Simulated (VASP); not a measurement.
# InSnCN: results and run times by method

The system is a slab of composition InSnCN. A run at the HSE06 level (4 atoms, 6×6×1 k mesh) took 12 min in VASP, on one NVIDIA H100 GPU and 1 MPI rank on an Intel Xeon Platinum 8481C (Sapphire Rapids).

Cell: 4 atoms, edges of 3.590, 3.590 and 29.600 Å, angles of 90°, 90° and 120°. Single points with forces and stress, run with VASP 6.6.1. Settings: plane waves to 520 eV with PAW (C, In_d, N, Sn_d); a 6×6×1 k mesh; no spin polarisation. Each run used one NVIDIA H100 GPU and 1 MPI rank on an Intel Xeon Platinum 8481C (Sapphire Rapids).

| Method | Gap (eV) | Largest force (eV/Å) | Wall time | Notes |
| --- | --- | --- | --- | --- |
| PBE | 0.49 | 0.074 | 55 s | also fields on a grid |
| HSE06 | 1.37 | 0.055 | 12 min |  |

No cost ratio is given, since the runs differ in settings. From PBE to HSE06 the gap goes from 0.49 to 1.37 eV. The time of HSE06 includes a first step with PBE, which took 45 s.

Each step of the HSE06 run was launched with `mpirun -np 1 vasp_std > vasp.out`.

Each time is the wall time of a single run on a host shared with other jobs, which makes it rough. Other jobs may have used the GPU too. Gaps lie between the cell's highest filled and lowest empty level on the k mesh. Results belong to these settings; their convergence is not shown here.
